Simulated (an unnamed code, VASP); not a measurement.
Timings for GaAl3As4: PBE, HSE06 and more

The system is a crystal of composition GaAl3As4. A run at the HSE06 level (8 atoms, 4×2×4 k mesh) finished in 80 s in the unnamed code, on one NVIDIA H100 GPU and 2 threads of an AMD EPYC 7R13 (Zen 3).

Cell: 8 atoms, space group Pmm2, edges of 4.016, 8.028 and 5.671 Å, angles of 90°, 22.86 Å³ per atom. Single points with forces, stress and bands on a path, computed with the unnamed code. Settings: no spin polarisation.

Method  Basis        k mesh  Gap (eV)  Pressure (GPa)  Largest force (eV/Å)  Wall time  Hardware                                            Notes
PBE     PAW, 420 eV  6×4×4   1.46      2.1             0.055                 29 s       2 threads, AMD EPYC 7R13 (Zen 3)
r²SCAN  PAW, 500 eV  6×4×4   1.80      0.0             0.004                 26 s       2 threads, AMD EPYC 7R13 (Zen 3)
HSE06   PAW, 420 eV  4×2×4   2.08      0.4             0.027                 80 s       1 × NVIDIA H100 + 2 threads, AMD EPYC 7R13 (Zen 3)
PBE0    PAW, 420 eV  4×2×4   2.72      0.2             0.017                 55 s       1 × NVIDIA H100 + 2 threads, AMD EPYC 7R13 (Zen 3)  also fields on a grid

No ratio to PBE is drawn for r²SCAN, HSE06 or PBE0, since the runs differ in hardware or settings.

The cell is the same as above. Single points with forces and stress, run with VASP 6.6.1. Settings: no spin polarisation.

Method  Basis                       k mesh  Gap (eV)  Pressure (GPa)  Largest force (eV/Å)  Hardware
PBE     PAW (Al, As, Ga_d), 520 eV  6×4×4   1.45      2.3             0.058                 1 MPI rank, Intel Xeon Platinum 8559C (Emerald Rapids)
r²SCAN  PAW (Al, As, Ga_d), 550 eV  6×4×4   1.80      0.0             0.016                 1 MPI rank, AMD EPYC 9755
HSE06   PAW (Al, As, Ga_d), 400 eV  4×2×4   2.09      0.1             0.034                 4 MPI ranks, Intel Xeon Platinum 8559C (Emerald Rapids)

Starting cell: 8 atoms, space group Pmm2, edges of 4.057, 8.109 and 5.726 Å, angles of 90°, 23.55 Å³ per atom. Relaxation of cell and atoms, computed with the unnamed code. Settings: plane waves to 500 eV with PAW; a 6×4×4 k mesh; no spin polarisation. r²SCAN took 64 s on 2 threads of an AMD EPYC 7R13 (Zen 3). Result: relaxed volume 22.86 Å³/atom, gap 1.80 eV.

The r²SCAN (unnamed code, relaxation) run was launched with:
    dft run input.yaml --threads 2 --pin off --max-ram 29491MiB --backend cpu --events-out ev --progress --plain --runs-dir out

Times are wall-clock times, each measured once on a shared host, where other jobs can slow it. Other jobs may have used the GPU too. The times of the unnamed code are those of a development build of December 2026. Gaps are read on the k mesh, which can miss the band edges. Results belong to these settings; their convergence is not shown here.
